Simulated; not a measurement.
# Timings for C2H8N2Si: BLYP, CCSD(T) and more

C2H8N2Si (SMILES C[SiH](N)C=N) has 13 atoms, and is taken here as neutral and with spin multiplicity 1. A run at the CCSD(T)/def2-TZVPP level (278 basis functions) finished in 3.3 min, on 4 threads of an Arm Neoverse V2. Every run below took under five minutes.

Neighbour distances include: Si–N 1.72 Å, Si–C 1.87 to 1.89 Å, C–N 1.27 Å, Si–H 1.49 Å. Single points, run with an electronic-structure code. Each run used 4 threads of an Arm Neoverse V2.

| Method | Basis | Energy (hartree) | Correlation energy (hartree) | HOMO–LUMO gap (eV) | Dipole (D) | Wall time | Notes |
| --- | --- | --- | --- | --- | --- | --- | --- |
| BLYP-D4 | def2-TZVPP (278 functions) | −480.06903 | – | 3.77 | – | 2.2 s |  |
| revPBE-D4 | def2-TZVPP (278 functions) | −480.03964 | – | 3.76 | – | 2.0 s |  |
| B97M-V | def2-TZVPP (278 functions) | −480.03961 | – | 4.39 | – | 8.5 s |  |
| r²SCAN-D4 | def2-TZVPP (278 functions) | −479.99399 | – | 4.17 | 3.14 | 4.7 s | also forces |
| HSE06-D4 | def2-TZVPP (278 functions) | −479.76997 | – | 5.41 | – | 3.2 s |  |
| PBE0-D4 | def2-TZVPP (278 functions) | −479.78782 | – | 6.20 | – | 2.8 s |  |
| r²SCAN0-D4 | def2-TZVPP (278 functions) | −479.96753 | – | 6.49 | – | 4.8 s |  |
| B2PLYP | def2-TZVPP (278 functions) | −479.84843 | – | – | – | 6.0 s | 9 frozen orbitals |
| MP2 | def2-QZVPP (538 functions) | −479.29151 | −0.93850 | – | – | 32 s | 9 frozen orbitals |
| RPA@PBE | def2-TZVPP (278 functions) | −479.73651 | −1.45733 | – | – | 5.5 s | 9 frozen orbitals |
| CCSD(T) | def2-TZVPP (278 functions) | −479.29736 | −0.96260 | – | – | 3.3 min | 9 frozen orbitals |

On like hardware and at like settings, B2PLYP/def2-TZVPP took about 2.7 times as long as BLYP-D4/def2-TZVPP, RPA@PBE/def2-TZVPP about 2.5 times and CCSD(T)/def2-TZVPP about 91 times. No ratio to BLYP-D4/def2-TZVPP is drawn for r²SCAN-D4/def2-TZVPP or MP2/def2-QZVPP, since the runs differ in settings.

The CCSD(T)/def2-TZVPP run was launched with `dft run in.yaml --threads 4 --pin off --events-out ev --progress --plain --max-ram 10444MiB`.

Times are wall-clock times, each measured once on a host shared with other jobs, which makes it rough. The program was a development build of December 2026, and later builds may differ in speed. Unless noted, its times include a search for a lower state from other starts. The results hold for the settings shown, and need not be converged.
